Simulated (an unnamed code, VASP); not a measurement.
# KCdF3: results and run times by method

The system is a crystal of composition KCdF3. A run at the HSE06 level (5 atoms, 4×4×4 k mesh) finished in 14 s in the unnamed code, on 4 threads of an Arm Neoverse V1.

Cell: 5 atoms, space group Pm-3m, edges of 4.386 Å, angles of 90°, 16.87 Å³ per atom. Single points with forces and stress, run with the unnamed code. Settings: a 4×4×4 k mesh; no spin polarisation.
- PBE (plane waves to 420 eV with PAW): 0.62 s on 4 threads of an Arm Neoverse V1; gap 3.12 eV, pressure 3.1 GPa
- r²SCAN (plane waves to 500 eV with PAW; also fields on a grid): 3.7 s on 4 threads of an Intel Xeon at 2.5 GHz (Skylake/Cascade Lake); gap 3.84 eV, pressure 0.0 GPa
- HSE06 (plane waves to 420 eV with PAW; also fields on a grid): 14 s on 4 threads of an Arm Neoverse V1; gap 5.11 eV, pressure 1.2 GPa
- LC-ωPBE (plane waves to 420 eV with PAW; also fields on a grid): 18 s on 4 threads of an Arm Neoverse V1; gap 10.70 eV, pressure 1.0 GPa
- PBE0 (plane waves to 420 eV with PAW; also bands on a path): 26 s on 4 threads of an Arm Neoverse V1; gap 5.86 eV, pressure 1.1 GPa

No ratio to PBE is drawn for the higher levels, since the runs differ in hardware or settings. From PBE to HSE06 the gap goes from 3.12 to 5.11 eV.

Starting cell: 5 atoms, space group Pm-3m, edges of 4.459 Å, angles of 90°, 17.73 Å³ per atom. Relaxation of cell and atoms, computed with VASP 6.6.1. Settings: plane waves to 660 eV with PAW (Cd, F, K_sv); a 6×6×6 k mesh; no spin polarisation; r²SCAN. Result: relaxed volume 16.99 Å³/atom, gap 3.79 eV.

The HSE06 run was launched with `dft run input.yaml --threads 4 --pin off --max-ram 4608MiB --backend cpu --events-out ev --progress --plain --runs-dir out`.

Times are wall-clock times, each measured once on a host shared with other jobs, which makes it rough. The unnamed code was a development build of December 2026, and later builds may differ in speed. Gaps are read on the k mesh, which can miss the band edges. The results hold for the settings shown, and need not be converged.
